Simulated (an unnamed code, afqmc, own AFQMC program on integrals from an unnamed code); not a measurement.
What PBE and CCSDT(Q) cost for CH2Al

CH2Al has 4 atoms, and is taken here with a charge of +1 and with spin multiplicity 1. A run at the CCSDT(Q)/cc-pVTZ level (92 basis functions) finished in 9.5 s in the unnamed code, on one NVIDIA H100 GPU and 2 threads of an AMD EPYC 7R13 (Zen 3).

Neighbour distances: Al–C 1.84 Å, Al–H 1.58 Å, C–H 1.09 Å. Single points, computed with the unnamed code.

Method    Basis                       Energy (hartree)  Correlation energy (hartree)  Wall time  Hardware                                             Notes
PBE       cc-pVTZ (92 functions)      −281.09834        –                             10 s       1 thread, AMD EPYC 7R13 (Zen 3)                      unrestricted
r²SCAN    cc-pVTZ (92 functions)      −281.24639        –                             27 s       1 thread, AMD EPYC 7R13 (Zen 3)                      unrestricted; also forces
HF        cc-pVTZ (92 functions)      −280.56915        –                             3.8 s      1 thread, AMD EPYC 7R13 (Zen 3)                      unrestricted
B3LYP     cc-pVTZ (92 functions)      −281.31949        –                             10 s       1 thread, AMD EPYC 7R13 (Zen 3)                      unrestricted
r²SCANh   cc-pVTZ (92 functions)      −281.24287        –                             24 s       1 thread, AMD EPYC 7R13 (Zen 3)                      unrestricted
ωB97M-V   cc-pVTZ (92 functions)      −281.25094        –                             23 s       1 thread, AMD EPYC 7R13 (Zen 3)                      unrestricted; also forces
B2PLYP    cc-pVTZ (92 functions)      −281.14094        –                             9.5 s      1 thread, AMD EPYC 7R13 (Zen 3)                      6 frozen orbitals; unrestricted
RPA@PBE   cc-pVTZ (92 functions)      −280.89298        −0.34491                      15 s       1 thread, AMD EPYC 7R13 (Zen 3)                      6 frozen orbitals; unrestricted
CCSD(T)   cc-pVTZ (92 functions)      −280.74961        −0.22130                      7.5 s      1 thread, AMD EPYC 7R13 (Zen 3)                      6 frozen orbitals; also forces
CCSD(T)   def2-QZVPP (187 functions)  −280.76624        −0.23107                      34 s       1 thread, Intel Xeon Platinum 8259CL (Cascade Lake)  6 frozen orbitals
CCSDT(Q)  cc-pVTZ (92 functions)      −280.75273        −0.22442                      9.5 s      1 × NVIDIA H100 + 2 threads, AMD EPYC 7R13 (Zen 3)   6 frozen orbitals
CCSDTQ    6-31G (26 functions)        −280.58648        −0.13027                      11 s       1 thread, AMD EPYC 7R13 (Zen 3)                      6 frozen orbitals
full CI   6-31G (26 functions)        −280.58651        –                             12 s       1 × NVIDIA H100 + 2 threads, AMD EPYC 7R13 (Zen 3)   6 frozen orbitals

No ratio to PBE/cc-pVTZ is drawn for the higher levels, because of different hardware or settings or searches for a lower state. ⟨S²⟩ of the unrestricted determinant reaches 0.99, against 0.00 for a pure spin state. CCSDT(Q)/cc-pVTZ lies 3.12 millihartree below CCSD(T)/cc-pVTZ.

The geometry is the same as above. Single point, run with afqmc (an in-house AFQMC program). Settings: cc-pVDZ (42 functions); 8 correlated electrons; integrals made beforehand. AFQMC/CISD (phaseless, with the CISD trial state; statistical error 0.47 millihartree) result: energy −280.69736 hartree.

The CCSDT(Q)/cc-pVTZ run was launched with:
    dft run in.yaml --threads 2 --pin off --events-out ev --progress --plain --max-ram 16896MiB --backend cuda --devices 0, --max-vram 18GiB

Times are wall-clock times, each measured once on a host shared with other jobs, which makes it rough. Other jobs may have used the GPU too. The times of the unnamed code are those of a development build of December 2026. Unless noted, its times include a search for a lower state from other starts. Results belong to these settings; their convergence is not shown here.
